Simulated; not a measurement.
# C5H8Si2: results and run times by method

C5H8Si2 (SMILES C#CCC#C[SiH2][SiH3]) has 15 atoms, and is taken here as neutral and with spin multiplicity 1. A run at the r²SCAN-D4/def2-SVP level (146 basis functions) finished in 1.8 s, on 4 threads of an Arm Neoverse V1. Every run below took under ten seconds.

Neighbour distances include: Si–Si 2.31 Å, Si–C 1.85 Å, C–C 1.20 to 1.45 Å, Si–H 1.47 Å. Single points, run with an electronic-structure code. Each run used 4 threads of an Arm Neoverse V1.

| Method | Basis | Energy (hartree) | Wall time | Notes |
| --- | --- | --- | --- | --- |
| r²SCAN-D4 | def2-SVP (146 functions) | −773.68157 | 1.8 s | no search from other starts |
| HF | STO-3G (51 functions) | −762.75152 | 0.18 s |  |

No cost ratio is given, since the runs differ in settings.

The r²SCAN-D4/def2-SVP run was launched with `dft run input.yaml --threads 4 --pin off --max-ram 7830MiB --events-out events.jsonl --progress --plain --runs-dir runs`.

Each time is the wall time of a single run on a host shared with other jobs, which makes it rough. The times of the program are those of a development build of December 2026. Unless noted, its times include a search for a lower state from other starts. Results belong to these settings; their convergence is not shown here.
